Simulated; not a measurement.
# The cost of calculations on CHSi2

CHSi2 has 4 atoms, and is taken here with a charge of +1 and with spin multiplicity 1. A run at the CCSD(T)/def2-TZVPP level (129 basis functions) needed 11 s, on 1 thread of an Intel Xeon 6975P-C (Granite Rapids). Every run below took under a minute.

Neighbour distances: Si–C 1.76 Å, C–H 1.12 Å. Single points, computed with an electronic-structure code. Hardware for each run: 1 thread of an Intel Xeon 6975P-C (Granite Rapids).

| Method | Basis | Energy (hartree) | Correlation energy (hartree) | HOMO–LUMO gap (eV) | Wall time | Notes |
| --- | --- | --- | --- | --- | --- | --- |
| PBE0 | def2-TZVPD (132 functions) | −617.04344 | – | 4.77 | 2.6 s | also forces |
| CCSD(T) | def2-TZVPP (129 functions) | −616.36025 | −0.36422 | – | 11 s | 11 frozen orbitals |

No cost ratio is given, since the runs differ in settings.

Another geometry was used too. Neighbour distances: Si–C 1.81 Å, C–H 1.09 Å. Single point, run with an electronic-structure code. Settings: def2-SVP (55 functions); no search from other starts. r²SCAN-D4 took 0.79 s on 1 thread of an Intel Xeon 6975P-C (Granite Rapids). Result: energy −617.00840 hartree, HOMO–LUMO gap 3.03 eV.

The CCSD(T)/def2-TZVPP run was launched with `dft run input.yaml --threads 1 --pin off --max-ram 2610MiB --events-out events.jsonl --progress --plain --runs-dir runs`.

Times are wall-clock times, each measured once on a host shared with other jobs, which makes it rough. The program was a development build of December 2026, and later builds may differ in speed. Unless noted, its times include a search for a lower state from other starts. The results hold for the settings shown, and need not be converged.
